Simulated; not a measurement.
# The cost of calculations on BaCaS2

The system is a crystal of composition BaCaS2. A run at the r²SCAN level (8 atoms, 6×6×2 k mesh) needed 18 s, on 1 thread of an AMD EPYC 7R43 (Zen 3).

Cell: 8 atoms, space group P6_3/mmc, edges of 4.229, 4.229 and 14.294 Å, angles of 90°, 90° and 120°, 27.67 Å³ per atom. Single points with forces and stress, run with an electronic-structure code. Settings: no spin polarisation. Each run used 1 thread of an AMD EPYC 7R43 (Zen 3).
- PBE (plane waves to 420 eV with PAW; 6×6×1 mesh): 3.8 s; gap 2.09 eV, pressure 0.0 GPa, largest force 0.004 eV/Å
- r²SCAN (plane waves to 500 eV with PAW; 6×6×2 mesh): 18 s; gap 2.44 eV, pressure −0.2 GPa, largest force 0.050 eV/Å

No ratio is drawn from the two times, since the runs differ in settings.

The r²SCAN run was launched with `dft run input.yaml --threads 1 --pin off --max-ram 2560MiB --backend cpu --events-out ev --progress --plain --runs-dir out`.

Each time is the wall time of a single run on a shared host, where other jobs can slow it. The program was a development build of December 2026, and later builds may differ in speed. Gaps are read on the k mesh, which can miss the band edges. Results belong to these settings; their convergence is not shown here.
